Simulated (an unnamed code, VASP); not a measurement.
# Timings for Ga4Bi3As: PBE, HSE06 and more

The system is a crystal of composition Ga4Bi3As. A run at the HSE06 level (8 atoms, 2×2×2 k mesh) finished in 28 s in the unnamed code, on one NVIDIA H100 GPU and 2 threads of an AMD EPYC 7R13 (Zen 3).

Cell: 8 atoms, space group P-43m, edges of 6.184 Å, angles of 90°, 29.56 Å³ per atom. Single points with forces, stress and bands on a path, computed with the unnamed code. Settings: no spin polarisation.
- PBE (plane waves to 420 eV with PAW; 4×4×4 mesh): 19 s on 2 threads of an AMD EPYC 7R13 (Zen 3); no gap, pressure 2.0 GPa, largest force 0.036 eV/Å
- r²SCAN (plane waves to 500 eV with PAW; 4×4×4 mesh; also fields on a grid): 13 s on 2 threads of an AMD EPYC 7R13 (Zen 3); no gap, pressure 0.0 GPa, largest force 0.006 eV/Å
- HSE06 (plane waves to 420 eV with PAW; 2×2×2 mesh): 28 s on one NVIDIA H100 GPU and 2 threads of an AMD EPYC 7R13 (Zen 3); no gap, pressure 1.2 GPa, largest force 0.045 eV/Å

No ratio to PBE is drawn for r²SCAN or HSE06, since the runs differ in hardware or settings.

Starting cell: 8 atoms, space group P-43m, edges of 6.277 Å, angles of 90°, 30.92 Å³ per atom. Relaxation of cell and atoms, computed with VASP 6.6.1. Settings: plane waves to 550 eV with PAW (As, Bi_d, Ga_d); a 4×4×4 k mesh; no spin polarisation; r²SCAN. Result: relaxed volume 29.52 Å³/atom, no gap.

r²SCAN includes a first relaxation with PBE.

Each step of the r²SCAN (VASP) run was launched with `mpirun -np 1 vasp_std > vasp.out`.

Times are wall-clock times, each measured once on a host shared with other jobs, which makes it rough. Other jobs may have used the GPU too. The times of the unnamed code are those of a development build of December 2026. The 2×2×2 mesh is coarse, and a denser one would cost more. Results belong to these settings; their convergence is not shown here.
